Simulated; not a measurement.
# Cd3ZnS4: results and run times by method

The system is a crystal of composition Cd3ZnS4. A run at the r²SCAN level (8 atoms, 6×6×6 k mesh) took 11 s, on 2 threads of an Arm Neoverse V2.

Cell: 8 atoms, space group Pm-3m, edges of 5.374 Å, angles of 90°, 19.40 Å³ per atom. Single points with forces, stress and bands on a path, computed with an electronic-structure code. Settings: a 6×6×6 k mesh; no spin polarisation. Each run used 2 threads of an Arm Neoverse V2.
- PBE (plane waves to 420 eV with PAW): 4.8 s; no gap, pressure 1.8 GPa
- r²SCAN (plane waves to 500 eV with PAW): 11 s; no gap, pressure 0.0 GPa

No ratio is drawn from the two times, since the runs differ in settings.

The r²SCAN run was launched with `dft run input.yaml --threads 2 --pin off --max-ram 3686MiB --backend cpu --events-out ev --progress --plain --runs-dir out`.

Times are wall-clock times, each measured once on a shared host, where other jobs can slow it. The times of the program are those of a development build of December 2026. The results hold for the settings shown, and need not be converged.
